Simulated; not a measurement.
# The cost of calculations on Si2PF2

Si2PF2 (SMILES F[Si]1(F)[Si-]=P1) has 5 atoms, and is taken here with a charge of −1 and with spin multiplicity 1. A run at the CCSD(T)/def2-SVPD level (118 basis functions) took 11 s, on 2 threads of an Arm Neoverse V2. Every run below took under a minute.

Neighbour distances: Si–P 2.15 to 2.24 Å, Si–Si 2.26 Å, Si–F 1.67 Å. Single points, computed with an electronic-structure code. Each one ran with 2 threads of an Arm Neoverse V2.

| Method | Basis | Energy (hartree) | Correlation energy (hartree) | HOMO–LUMO gap (eV) | Wall time | Notes |
| --- | --- | --- | --- | --- | --- | --- |
| PBE0 | def2-TZVPD (209 functions) | −1119.76557 | – | 3.35 | 7.2 s | also forces |
| MP2 | def2-TZVPPD (224 functions) | −1118.62241 | −0.87909 | – | 6.3 s | 17 frozen orbitals |
| CCSD(T) | def2-SVPD (118 functions) | −1117.93540 | −0.75520 | – | 11 s | 17 frozen orbitals |

No ratio to PBE0/def2-TZVPD is drawn for MP2/def2-TZVPPD or CCSD(T)/def2-SVPD, since the runs differ in settings.

Another geometry was used too. Neighbour distances: Si–P 2.18 to 2.22 Å, Si–Si 2.30 Å, Si–F 1.66 Å. Single point, run with an electronic-structure code. Settings: def2-SVPD (118 functions); no search from other starts. r²SCAN-D4 took 2.1 s on 2 threads of an Arm Neoverse V2. Result: energy −1119.60933 hartree, HOMO–LUMO gap 2.01 eV.

The CCSD(T)/def2-SVPD run was launched with `dft run input.yaml --threads 2 --pin off --max-ram 4350MiB --events-out events.jsonl --progress --plain --runs-dir runs`.

Times are wall-clock times, each measured once on a shared host, where other jobs can slow it. The program was a development build of December 2026, and later builds may differ in speed. Unless noted, its times include a search for a lower state from other starts. The results hold for the settings shown, and need not be converged.
